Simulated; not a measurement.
# Timings for CH4AlClGa: HF and r²SCAN

CH4AlClGa has 8 atoms, and is taken here with a charge of +1 and with spin multiplicity 1. A run at the r²SCAN-D4/def2-SVP level (102 basis functions) needed 1.7 s, on 2 threads of an Arm Neoverse V2.

Neighbour distances: Ga–Cl 2.42 Å, Al–Cl 2.13 Å, C–H 1.08 to 1.09 Å. No bond of normal length joins CH4 and GaAlCl, which come within 2.74 Å. Single points, computed with an electronic-structure code. Each run used 2 threads of an Arm Neoverse V2.
- r²SCAN-D4 (def2-SVP, 102 functions; no search from other starts): 1.7 s; energy −2667.20275 hartree, HOMO–LUMO gap 2.87 eV
- HF (STO-3G, 45 functions): 5.7 s; energy −2634.08959 hartree

No cost ratio is given, since the runs differ in settings.

The r²SCAN-D4/def2-SVP run was launched with `dft run input.yaml --threads 2 --pin off --max-ram 4350MiB --events-out events.jsonl --progress --plain --runs-dir runs`.

Times are wall-clock times, each measured once on a host shared with other jobs, which makes it rough. The times of the program are those of a development build of December 2026. Unless noted, its times include a search for a lower state from other starts. Results belong to these settings; their convergence is not shown here.
